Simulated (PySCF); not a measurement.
Timings for C5H9N: PBE0 and B3LYP

C5H9N (SMILES C=CN=CCC) has 15 atoms, and is taken here as neutral and with spin multiplicity 1. An NMR calculation at the B3LYP/ANO-RCC-VDZP level (129 basis functions) needed 36 s in PySCF, on 1 thread of an Arm Neoverse N1.

Neighbour distances: C–N 1.26 to 1.37 Å, C–C 1.33 to 1.53 Å, C–H 1.07 to 1.09 Å. NMR calculations, computed with PySCF 2.14.0 (with in-house routines). Settings: density fitting. Each one ran with 1 thread of an Arm Neoverse N1.

Method  Basis                         Mean C shielding (ppm)  Mean H shielding (ppm)  HOMO–LUMO gap (eV)  Wall time
B3LYP   ANO-RCC-VDZP (129 functions)  98.7                    28.37                   5.44                36 s
PBE0    6-31G* (102 functions)        112.8                   28.94                   5.96                12 s

No ratio is drawn from the two times, since the runs differ in settings.

Times are wall-clock times, each measured once on a shared host, where other jobs can slow it. The results hold for the settings shown, and need not be converged.
